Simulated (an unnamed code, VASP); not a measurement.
# The cost of calculations on Zn2Al30N32

The system is a supercell of composition Zn2Al30N32. A run at the HSE06 level (64 atoms, 1×1×1 shifted k mesh) needed 31 s in the unnamed code, on one NVIDIA GB300 GPU and 8 threads of an Arm Neoverse V2.

Cell: 64 atoms, edges of 8.755 Å, angles of 90°, 10.49 Å³ per atom. Single points with forces, populations and analysis of states, run with the unnamed code. Settings: a 1×1×1 shifted k mesh; no spin polarisation; symmetry off. Hardware for each run: one NVIDIA GB300 GPU and 8 threads of an Arm Neoverse V2.

| Method | Basis | Gap (eV) | Largest force (eV/Å) | Wall time |
| --- | --- | --- | --- | --- |
| r²SCAN | PAW, 500 eV | 0.03 | 0.140 | 4.3 s |
| HSE06 | PAW, 420 eV | 0.38 | 0.379 | 31 s |

No cost ratio is given, since the runs differ in settings. At one k point in this cell, the results of HSE06 may be off.

Cell: 64 atoms, edges of 8.755 Å, angles of 90°, 10.49 Å³ per atom. Its atoms' positions may differ from those above. Single point with forces, stress, populations and fields on a grid, computed with VASP 6.6.1. Settings: plane waves to 520 eV with PAW (Al, N, Zn); a 1×1×1 shifted k mesh; spin-polarised; symmetry off; PBEsol with 1 MPI rank on an Intel Xeon Platinum 8259CL (Cascade Lake). Result: no gap, pressure 1.6 GPa, largest force 0.498 eV/Å.

The HSE06 run was launched with `dft run in.yaml --threads 8 --pin off --max-ram 118750MiB --runs-dir r --events-out ev --progress --plain --backend cuda --devices 0,`.

Each time is the wall time of a single run on a shared host, where other jobs can slow it. Other jobs may have used the GPU too. The times of the unnamed code are those of a development build of December 2026. Gaps lie between the cell's highest filled and lowest empty level on the k mesh. The 1×1×1 mesh is coarse, and a denser one would cost more. The results hold for the settings shown, and need not be converged.
